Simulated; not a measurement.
# Timings for CrIn63P64: PBEsol and HSE06

The system is a supercell of composition CrIn63P64 with a charge of +1 per cell. A run at the HSE06 level (128 atoms, 1×1×1 shifted k mesh) finished in 4.1 min, on one NVIDIA GB200 GPU and 8 threads of an Arm Neoverse V2. Every run below took under five minutes.

Cell: 128 atoms, edges of 16.626 Å, angles of 60°, 25.39 Å³ per atom. Single point with forces, populations and analysis of states, computed with an electronic-structure code. Settings: plane waves to 420 eV with PAW; a 1×1×1 shifted k mesh; no spin polarisation; symmetry off. HSE06 took 4.1 min on one NVIDIA GB200 GPU and 8 threads of an Arm Neoverse V2. Result: gap 1.17 eV, largest force 0.491 eV/Å.

Starting cell: 128 atoms, edges of 16.626 Å, angles of 60°, 25.39 Å³ per atom. Its atoms' positions may differ from those above. Relaxation of the atoms, computed with an electronic-structure code. Further output: populations. Settings: plane waves to 420 eV with PAW; a 1×1×1 shifted k mesh; no spin polarisation; symmetry off. PBEsol took 17 s on one NVIDIA GB200 GPU and 8 threads of an Arm Neoverse V2. Result: no gap.

The HSE06 run was launched with `dft run in.yaml --threads 8 --pin off --max-ram 118750MiB --runs-dir r --events-out ev --progress --plain --backend cuda --devices 0, --max-vram 170GiB`.

Each time is the wall time of a single run on a host shared with other jobs, which makes it rough. Other jobs may have used the GPU too. The program was a development build of December 2026, and later builds may differ in speed. Gaps lie between the cell's highest filled and lowest empty level on the k mesh. The 1×1×1 mesh is coarse, and a denser one would cost more. The results hold for the settings shown, and need not be converged.
